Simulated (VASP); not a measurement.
# Timings for MoPt: PBE and r²SCAN

The system is a crystal of composition MoPt. A relaxation of cell and atoms at the r²SCAN level (4 atoms, 10×16×10 k mesh) needed 2.1 h in VASP, with 1 MPI rank on an AMD EPYC (Zen 5).

Starting cell: 4 atoms, space group Pmma, edges of 4.477, 2.734 and 4.958 Å, angles of 90°, 15.17 Å³ per atom. Relaxations of cell and atoms, computed with VASP 6.6.1. Settings: no spin polarisation.

| Method | Basis | k mesh | Relaxed volume (Å³/atom) | Gap (eV) | Wall time | Hardware |
| --- | --- | --- | --- | --- | --- | --- |
| PBE | PAW (Mo_sv, Pt), 600 eV | 4×6×4 | 15.35 | none | 2.0 min | 1 MPI rank, Intel Xeon 6975P-C (Granite Rapids) |
| r²SCAN | PAW (Mo_sv, Pt), 550 eV | 10×16×10 | 15.17 | none | 2.1 h | 1 MPI rank, AMD EPYC (Zen 5) |

No cost ratio is given, since the runs differ in hardware and settings. The time of r²SCAN includes a first relaxation with PBE, which took 27 min.

Each step of the r²SCAN run was launched with `mpirun -np 1 vasp_std > vasp.out`.

Each time is the wall time of a single run on a shared host, where other jobs can slow it. The results hold for the settings shown, and need not be converged.
